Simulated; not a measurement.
# The cost of calculations on TaSi7

TaSi7 has 8 atoms, and is taken here with a charge of −1 and with spin multiplicity 1. A run at the PBE0-D4/def2-TZVP level (299 basis functions) took 18 s, on 4 threads of an Arm Neoverse V1. Every run below took under a minute.

Neighbour distances: Ta–Si 2.46 to 2.78 Å, Si–Si 2.28 to 2.65 Å. Single points, computed with an electronic-structure code. Settings: def2-TZVP (299 functions); no search from other starts; core potential. Hardware for each run: 4 threads of an Arm Neoverse V1.
- PBE-D4 (started from an earlier run): 8.5 s; energy −2082.58838 hartree, HOMO–LUMO gap 0.27 eV
- r²SCAN-D4 (started from an earlier run): 20 s; energy −2083.37068 hartree, HOMO–LUMO gap 0.46 eV
- PBE0-D4: 18 s; energy −2082.68272 hartree, HOMO–LUMO gap 1.68 eV

No ratio to PBE-D4 is drawn for r²SCAN-D4 or PBE0-D4, because of different settings or a start from an earlier run.

The PBE0-D4 run was launched with `dft run in.yaml --threads 4 --pin off --events-out ev --progress --plain --max-ram 6963MiB`.

Each time is the wall time of a single run on a host shared with other jobs, which makes it rough. The program was a development build of December 2026, and later builds may differ in speed. Results belong to these settings; their convergence is not shown here.
